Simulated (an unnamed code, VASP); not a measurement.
CaPdI4 at 2 levels of theory: results, times and hardware

The system is a crystal of composition CaPdI4. A relaxation of cell and atoms at the r²SCAN+rVV10 level (6 atoms, 4×4×4 k mesh) needed 2.9 min in the unnamed code, on 2 threads of an AMD EPYC (Zen 3).

Starting cell: 6 atoms, space group F-43m, edges of 6.628 Å, angles of 60°, 34.31 Å³ per atom. Relaxation of cell and atoms, run with the unnamed code. Settings: plane waves to 500 eV with PAW; a 4×4×4 k mesh; no spin polarisation. r²SCAN+rVV10 took 2.9 min on 2 threads of an AMD EPYC (Zen 3). Result: relaxed volume 37.10 Å³/atom, no gap.

The cell is the same as at the start above. Single point with forces, stress and fields on a grid, run with VASP 6.6.1. Settings: plane waves to 500 eV with PAW (Ca_sv, I, Pd); a 4×4×4 k mesh; no spin polarisation; PBEsol with 1 MPI rank on an AMD EPYC (Zen 5). Result: no gap, pressure 0.0 GPa.

The r²SCAN+rVV10 run was launched with:
    dft run input.yaml --threads 2 --pin off --max-ram 2211MiB --backend cpu --events-out ev --progress --plain --runs-dir out

Times are wall-clock times, each measured once on a shared host, where other jobs can slow it. The times of the unnamed code are those of a development build of December 2026. Results belong to these settings; their convergence is not shown here.
